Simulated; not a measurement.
# The cost of calculations on C3H9ClOSi2

C3H9ClOSi2 (SMILES CC1O[SiH2]C[SiH]1Cl) has 16 atoms, and is taken here as neutral and with spin multiplicity 1. A run at the CCSD(T)/def2-SVP level (155 basis functions) finished in 57 s, on 4 threads of an Arm Neoverse N1. Every run below took under a minute.

Neighbour distances include: Si–Cl 2.08 Å, Si–O 1.69 Å, Si–C 1.88 to 1.92 Å, C–O 1.44 Å. Single points, computed with an electronic-structure code. Each run used 4 threads of an Arm Neoverse N1.
- MP2 (def2-TZVPP, 376 functions; 19 frozen orbitals): 20 s; energy −1232.47002 hartree, correlation energy −1.17993 hartree
- CCSD(T) (def2-SVP, 155 functions; 19 frozen orbitals): 57 s; energy −1231.73250 hartree, correlation energy −1.03345 hartree

No ratio is drawn from the two times, since the runs differ in settings.

Another geometry was used too. Neighbour distances include: Si–Cl 2.02 Å, Si–O 1.62 Å, Si–C 1.89 to 1.93 Å, C–O 1.42 Å. Single point, computed with an electronic-structure code. Settings: def2-SVP (155 functions); no search from other starts. r²SCAN-D4 took 4.2 s on 4 threads of an Arm Neoverse N1. Result: energy −1233.57738 hartree.

The CCSD(T)/def2-SVP run was launched with `dft run input.yaml --threads 4 --pin off --max-ram 7830MiB --events-out events.jsonl --progress --plain --runs-dir runs`.

Times are wall-clock times, each measured once on a shared host, where other jobs can slow it. The times of the program are those of a development build of December 2026. Unless noted, its times include a search for a lower state from other starts. The results hold for the settings shown, and need not be converged.
